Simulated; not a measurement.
# C2H6AlFSi at 2 levels of theory: results, times and hardware

C2H6AlFSi (SMILES C=C[SiH2][AlH][F]) has 11 atoms, and is taken here as neutral and with spin multiplicity 1. A run at the r²SCAN-D4/def2-SVP level (108 basis functions) finished in 2.2 s, on 2 threads of an Arm Neoverse V2.

Neighbour distances include: Al–Si 2.42 Å, Al–F 1.65 Å, Si–C 1.90 Å, C–C 1.32 Å. Single points, computed with an electronic-structure code. Each one ran with 2 threads of an Arm Neoverse V2.

| Method | Basis | Energy (hartree) | Wall time | Notes |
| --- | --- | --- | --- | --- |
| r²SCAN-D4 | def2-SVP (108 functions) | −711.16254 | 2.2 s | no search from other starts |
| HF | STO-3G (39 functions) | −700.95494 | 0.14 s |  |

No cost ratio is given, since the runs differ in settings.

The r²SCAN-D4/def2-SVP run was launched with `dft run input.yaml --threads 2 --pin off --max-ram 4350MiB --events-out events.jsonl --progress --plain --runs-dir runs`.

Each time is the wall time of a single run on a shared host, where other jobs can slow it. The times of the program are those of a development build of December 2026. Unless noted, its times include a search for a lower state from other starts. Results belong to these settings; their convergence is not shown here.
